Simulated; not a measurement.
# C4H9ClGe: results and run times by method

C4H9ClGe (SMILES CC=C[CH2][GeH2][Cl]) has 15 atoms, and is taken here as neutral and with spin multiplicity 1. A run at the CCSD(T)/def2-SVP level (151 basis functions) finished in 43 s, on 4 threads of an Arm Neoverse V1. Every run below took under a minute.

Neighbour distances include: Ge–Cl 2.19 Å, Ge–C 1.98 Å, C–C 1.34 to 1.50 Å, Ge–H 1.54 Å. Single points, computed with an electronic-structure code. Hardware for each run: 4 threads of an Arm Neoverse V1.

| Method | Basis | Energy (hartree) | Correlation energy (hartree) | Wall time | Notes |
| --- | --- | --- | --- | --- | --- |
| MP2 | def2-TZVPP (340 functions) | −2692.79998 | −1.11981 | 12 s | 18 frozen orbitals |
| CCSD(T) | def2-SVP (151 functions) | −2692.09690 | −1.01019 | 43 s | 18 frozen orbitals |

No ratio is drawn from the two times, since the runs differ in settings.

Another geometry was used too. Neighbour distances include: Ge–Cl 2.10 Å, Ge–C 2.00 Å, C–C 1.32 to 1.49 Å, Ge–H 1.52 Å. Single point, computed with an electronic-structure code. Settings: def2-SVP (151 functions); no search from other starts. r²SCAN-D4 took 2.5 s on 4 threads of an Arm Neoverse V1. Result: energy −2694.41293 hartree.

The CCSD(T)/def2-SVP run was launched with `dft run input.yaml --threads 4 --pin off --max-ram 7830MiB --events-out events.jsonl --progress --plain --runs-dir runs`.

Each time is the wall time of a single run on a host shared with other jobs, which makes it rough. The times of the program are those of a development build of December 2026. Unless noted, its times include a search for a lower state from other starts. Results belong to these settings; their convergence is not shown here.
